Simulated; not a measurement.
The cost of calculations on Si3N4

The system is a crystal of composition Si3N4. A relaxation of cell and atoms at the r²SCAN level (7 atoms, 7×7×7 k mesh) needed 11 s, on 4 threads of an Arm Neoverse V1.

Starting cell: 7 atoms, space group P-43m, edges of 4.131 Å, angles of 90°, 10.07 Å³ per atom. Relaxations of cell and atoms, run with an electronic-structure code. Settings: a 7×7×7 k mesh; no spin polarisation. Each run used 4 threads of an Arm Neoverse V1.

Method      Basis        Relaxed volume (Å³/atom)  Gap (eV)  Wall time  Notes
BLYP        PAW, 420 eV  10.28                     3.01      8.0 s      also fields on a grid
PBE-D3(BJ)  PAW, 420 eV  9.86                      2.74      7.9 s      also fields on a grid
r²SCAN      PAW, 500 eV  9.85                      3.34      11 s

No ratio to PBE-D3(BJ) is drawn for r²SCAN, since the runs differ in settings.

The r²SCAN run was launched with:
    dft run input.yaml --threads 4 --pin off --max-ram 11264MiB --backend cpu --events-out ev --progress --plain --runs-dir out

Times are wall-clock times, each measured once on a shared host, where other jobs can slow it. The program was a development build of December 2026, and later builds may differ in speed. Gaps are read on the k mesh, which can miss the band edges. Results belong to these settings; their convergence is not shown here.
